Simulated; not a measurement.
Ga2H4Cl2: results and run times by method

Ga2H4Cl2 has 8 atoms, and is taken here as neutral and with spin multiplicity 3, which need not be its ground state. A run at the PBE0-D4/def2-TZVP level (194 basis functions) needed 24 s, on 4 threads of an Arm Neoverse N1.

Neighbour distances: Ga–Cl 2.40 Å, Ga–H 1.56 Å. Single points, computed with an electronic-structure code. Settings: def2-TZVP (194 functions); unrestricted; no search from other starts. Hardware for each run: 4 threads of an Arm Neoverse N1.

Method     Energy (hartree)  Wall time  Notes
PBE-D4     −4771.49654       8.5 s      started from an earlier run
r²SCAN-D4  −4772.36936       20 s       started from an earlier run
PBE0-D4    −4771.62763       24 s

No ratio to PBE-D4 is drawn for r²SCAN-D4 or PBE0-D4, because of different settings or a start from an earlier run.

The PBE0-D4 run was launched with:
    dft run in.yaml --threads 4 --pin off --events-out ev --progress --plain --max-ram 3916MiB

Times are wall-clock times, each measured once on a host shared with other jobs, which makes it rough. The program was a development build of December 2026, and later builds may differ in speed. Results belong to these settings; their convergence is not shown here.
